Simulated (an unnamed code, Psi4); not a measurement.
# How long does MP2 take for C3HO?

C3HO (SMILES [CH]=C=C=O) has 5 atoms, and is taken here as neutral and with spin multiplicity 4, which need not be its ground state. A run at the MP2/cc-pwCVDZ level (77 basis functions) needed 4.2 s in Psi4, on 1 thread of an Intel Xeon Platinum 8259CL (Cascade Lake).

Neighbour distances: C–O 1.17 Å, C–C 1.26 to 1.30 Å, C–H 1.08 Å. Single point, computed with the unnamed code. Settings: def2-TZVPD (160 functions); unrestricted; PBE0. Result: energy −189.73831 hartree.

Another geometry was used too. Neighbour distances: C–O 1.17 Å, C–C 1.25 to 1.30 Å, C–H 1.06 Å. Single point, computed with Psi4 1.11. Settings: cc-pwCVDZ (77 functions); unrestricted; density fitting for correlation. MP2 (no frozen orbitals) took 4.2 s on 1 thread of an Intel Xeon Platinum 8259CL (Cascade Lake). Result: energy −189.44602 hartree, correlation energy −0.60579 hartree.

The MP2/cc-pwCVDZ run was launched with `psi4 calc.dat calc.out -n 1`.

Times are wall-clock times, each measured once on a host shared with other jobs, which makes it rough. Results belong to these settings; their convergence is not shown here.
